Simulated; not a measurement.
# How long does HSE06 take for NaIn31O48?

The system is a supercell of composition NaIn31O48 with a charge of +1 per cell. A run at the HSE06 level (80 atoms, 1×1×1 shifted k mesh) took 74 s, on one NVIDIA GB200 GPU and 8 threads of an Arm Neoverse V2. Every run below took under five minutes.

Cell: 80 atoms, edges of 10.161 Å, angles of 90°, 13.12 Å³ per atom. Single point with forces, populations and analysis of states, computed with an electronic-structure code. Settings: plane waves to 420 eV with PAW; a 1×1×1 shifted k mesh; spin-polarised; symmetry off; total moment held. HSE06 took 74 s on one NVIDIA GB200 GPU and 8 threads of an Arm Neoverse V2. Result: gap 0.31 eV, largest force 1.093 eV/Å, net moment 1.00 μB.

At one k point in this cell, the results of HSE06 may be off. The forces show that the atoms are well away from equilibrium.

Starting cell: 80 atoms, edges of 10.161 Å, angles of 90°, 13.12 Å³ per atom. Its atoms' positions may differ from those above. Relaxation of the atoms, run with an electronic-structure code. Further output: populations. Settings: plane waves to 420 eV with PAW; a 1×1×1 shifted k mesh; spin-polarised; symmetry off. PBEsol took 8.0 s on one NVIDIA GB200 GPU and 8 threads of an Arm Neoverse V2. Result: gap 0.02 eV, net moment 3.00 μB.

The HSE06 run was launched with `dft run in.yaml --threads 8 --pin off --max-ram 118750MiB --runs-dir r --events-out ev --progress --plain --backend cuda --devices 0, --max-vram 170GiB`.

Each time is the wall time of a single run on a host shared with other jobs, which makes it rough. Other jobs may have used the GPU too. The program was a development build of December 2026, and later builds may differ in speed. With spin, its times can include a search for a lower state. Gaps lie between the cell's highest filled and lowest empty level on the k mesh. Some runs may not have reached the lowest state. The results hold for the settings shown, and need not be converged.
